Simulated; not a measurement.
# The cost of calculations on C8H15GeN

C8H15GeN has 25 atoms, and is taken here with a charge of +1 and with spin multiplicity 2. A run at the PBE0-D4/def2-TZVP level (417 basis functions) needed 54 s, on 4 threads of an Arm Neoverse V1. Every run below took under ten minutes.

Neighbour distances include: Ge–N 1.87 Å, Ge–C 1.95 to 1.96 Å, C–N 1.46 Å, C–C 1.35 to 1.53 Å. Single points, computed with an electronic-structure code. Settings: def2-TZVP (417 functions); unrestricted; no search from other starts. Each run used 4 threads of an Arm Neoverse V1.
- PBE-D4 (started from an earlier run): 28 s; energy −2444.61981 hartree
- HF (started from an earlier run): 5.5 min; energy −2441.30587 hartree
- PBE0-D4: 54 s; energy −2444.70924 hartree

No ratio to PBE-D4 is drawn for PBE0-D4, since the runs differ in settings.

The PBE0-D4 run was launched with `dft run in.yaml --threads 4 --pin off --events-out ev --progress --plain --max-ram 6963MiB`.

Each time is the wall time of a single run on a host shared with other jobs, which makes it rough. The times of the program are those of a development build of December 2026. The results hold for the settings shown, and need not be converged.
